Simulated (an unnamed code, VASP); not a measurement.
# Ca31O32: results and run times by method

The system is a supercell of composition Ca31O32. A run at the HSE06 level (63 atoms, 1×1×1 shifted k mesh) needed 47 s in the unnamed code, on one NVIDIA GB300 GPU and 8 threads of an Arm Neoverse V2.

Cell: 63 atoms, edges of 9.535 Å, angles of 90°, 13.76 Å³ per atom. Single point with forces, populations and analysis of states, computed with the unnamed code. Settings: plane waves to 420 eV with PAW; a 1×1×1 shifted k mesh; spin-polarised; symmetry off. HSE06 took 47 s on one NVIDIA GB300 GPU and 8 threads of an Arm Neoverse V2. Result: gap 0.83 eV, largest force 0.301 eV/Å, net moment 2.00 μB.

At one k point in this cell, the results of HSE06 may be off.

The cell is the same as above. Single point with forces, stress, populations and fields on a grid, run with VASP 6.6.1. Settings: plane waves to 520 eV with PAW (Ca_sv, O); a 1×1×1 shifted k mesh; spin-polarised; symmetry off; PBEsol. Result: gap 0.21 eV, pressure 0.7 GPa, largest force 0.054 eV/Å, net moment 1.69 μB.

The HSE06 run was launched with `dft run in.yaml --threads 8 --pin off --max-ram 118750MiB --runs-dir r --events-out ev --progress --plain --backend cuda --devices 0,`.

Each time is the wall time of a single run on a shared host, where other jobs can slow it. Other jobs may have used the GPU too. The times of the unnamed code are those of a development build of December 2026. With spin, its times can include a search for a lower state. Gaps lie between the cell's highest filled and lowest empty level on the k mesh. Results belong to these settings; their convergence is not shown here.
